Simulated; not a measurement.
# Mo4: results and run times by method

Mo4 has 4 atoms, and is taken here with a charge of −1 and with spin multiplicity 4, which need not be its ground state. A geometry optimisation at the PBE0-D4/def2-SVPD level (136 basis functions) needed 67 s, on 4 threads of an Intel Xeon Platinum 8259CL (Cascade Lake). Every run below took under five minutes.

Neighbour distances at the start: Mo–Mo 2.11 to 2.95 Å. Geometry optimisation, run with an electronic-structure code. Settings: def2-SVPD (136 functions); unrestricted; no search from other starts; core potential. PBE0-D4 took 67 s on 4 threads of an Intel Xeon Platinum 8259CL (Cascade Lake). Result: energy −272.57626 hartree.

⟨S²⟩ of the unrestricted determinant reaches 5.36, against 3.75 for a pure spin state.

The geometry is the same as at the start above. Single point, run with an electronic-structure code. Settings: STO-3G (108 functions); unrestricted; no search from other starts. LC-ωPBE took 30 s on 4 threads of an Intel Xeon Platinum 8259CL (Cascade Lake). Result: energy −15748.44809 hartree.

⟨S²⟩ of the unrestricted determinant reaches 7.21, against 3.75 for a pure spin state.

The PBE0-D4/def2-SVPD run was launched with `dft run in.yaml --threads 4 --pin off --events-out ev --progress --plain --max-ram 3916MiB`.

Each time is the wall time of a single run on a host shared with other jobs, which makes it rough. The times of the program are those of a development build of December 2026. The results hold for the settings shown, and need not be converged.
